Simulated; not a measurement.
# How long does CCSD(T) take for CH8GaN?

CH8GaN (SMILES [CH3][GaH2-][NH3+]) has 11 atoms, and is taken here as neutral and with spin multiplicity 1. A run at the CCSD(T)/def2-TZVP level (158 basis functions) needed 92 s, on 2 threads of an AMD EPYC (Zen 3). Every run below took under five minutes.

Neighbour distances include: Ga–N 2.16 Å, Ga–C 1.99 Å, Ga–H 1.59 Å, N–H 1.02 Å. Single points, computed with an electronic-structure code. Each one ran with 2 threads of an AMD EPYC (Zen 3).

| Method | Basis | Energy (hartree) | Correlation energy (hartree) | HOMO–LUMO gap (eV) | Dipole (D) | Wall time | Notes |
| --- | --- | --- | --- | --- | --- | --- | --- |
| PBE0 | def2-TZVPD (200 functions) | −2022.19976 | – | 6.56 | 4.78 | 21 s | also forces |
| CCSD(T) | def2-TZVP (158 functions) | −2020.96801 | −0.70083 | – | – | 92 s | 11 frozen orbitals |

No ratio is drawn from the two times, since the runs differ in settings.

Another geometry was used too. Neighbour distances include: Ga–N 2.17 Å, Ga–C 2.01 Å, Ga–H 1.55 Å, N–H 1.02 Å. Single point, computed with an electronic-structure code. Settings: def2-SVP (100 functions); no search from other starts. r²SCAN-D4 took 6.4 s on 2 threads of an AMD EPYC (Zen 3). Result: energy −2022.14568 hartree.

The CCSD(T)/def2-TZVP run was launched with `dft run input.yaml --threads 2 --pin off --max-ram 4350MiB --events-out events.jsonl --progress --plain --runs-dir runs`.

Each time is the wall time of a single run on a shared host, where other jobs can slow it. The times of the program are those of a development build of December 2026. Unless noted, its times include a search for a lower state from other starts. The results hold for the settings shown, and need not be converged.
